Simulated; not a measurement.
# Fe2Pt at 3 levels of theory: results, times and hardware

Fe2Pt has 3 atoms, and is taken here with a charge of −1 and with spin multiplicity 6, which need not be its ground state. A run at the PBE0-D4/def2-TZVPD level (139 basis functions) took 11 s, on 4 threads of an Arm Neoverse V2, building on an earlier run.

Neighbour distances: Fe–Pt 2.36 to 2.41 Å, Fe–Fe 2.17 Å. Single points, run with an electronic-structure code. Settings: def2-TZVPD (139 functions); unrestricted; no search from other starts; core potential; started from an earlier run. Hardware for each run: 4 threads of an Arm Neoverse V2.

| Method | Energy (hartree) | Wall time |
| --- | --- | --- |
| PBE-D4 | −2646.41137 | 6.0 s |
| r²SCAN-D4 | −2646.81822 | 22 s |
| PBE0-D4 | −2646.31661 | 11 s |

No ratio to PBE-D4 is drawn for r²SCAN-D4 or PBE0-D4, because of a start from an earlier run. The highest filled level lies above zero in at least one run, where the extra charge is then held only by the finite basis. ⟨S²⟩ of the unrestricted determinant reaches 10.64, against 8.75 for a pure spin state.

The PBE0-D4 run was launched with `dft run in.yaml --threads 4 --pin off --events-out ev --progress --plain --max-ram 3916MiB`.

Times are wall-clock times, each measured once on a host shared with other jobs, which makes it rough. The times of the program are those of a development build of December 2026. Results belong to these settings; their convergence is not shown here.
